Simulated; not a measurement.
Timings for C3H11AlN: r²SCAN, CCSD(T) and more

C3H11AlN (SMILES C[NH2+][Al]([CH3])[CH3]) has 16 atoms, and is taken here with a charge of +1 and with spin multiplicity 1. A run at the CCSD(T)/def2-SVP level (129 basis functions) took 19 s, on 2 threads of an Arm Neoverse V1.

Neighbour distances include: Al–N 2.03 Å, Al–C 1.94 Å, C–N 1.51 Å, N–H 1.03 Å. Single points, computed with an electronic-structure code. Each one ran with 2 threads of an Arm Neoverse V1.

Method   Basis                       Energy (hartree)  Correlation energy (hartree)  HOMO–LUMO gap (eV)  Wall time  Notes
PBE0     def2-SVPD (192 functions)   −417.40952        –                             7.18                7.2 s      also forces
MP2      def2-TZVPP (320 functions)  −417.10977        −0.82286                      –                   9.6 s      9 frozen orbitals
CCSD(T)  def2-SVP (129 functions)    −416.76485        −0.75765                      –                   19 s       9 frozen orbitals

No ratio to PBE0/def2-SVPD is drawn for MP2/def2-TZVPP or CCSD(T)/def2-SVP, since the runs differ in settings.

Another geometry was used too. Neighbour distances include: Al–N 2.07 Å, Al–C 1.96 to 1.97 Å, C–N 1.48 Å, N–H 1.02 Å. Single point, run with an electronic-structure code. Settings: def2-SVP (129 functions); no search from other starts. r²SCAN-D4 took 2.6 s on 2 threads of an Arm Neoverse V1. Result: energy −417.58429 hartree.

The CCSD(T)/def2-SVP run was launched with:
    dft run input.yaml --threads 2 --pin off --max-ram 4350MiB --events-out events.jsonl --progress --plain --runs-dir runs

Each time is the wall time of a single run on a shared host, where other jobs can slow it. The times of the program are those of a development build of December 2026. Unless noted, its times include a search for a lower state from other starts. Results belong to these settings; their convergence is not shown here.
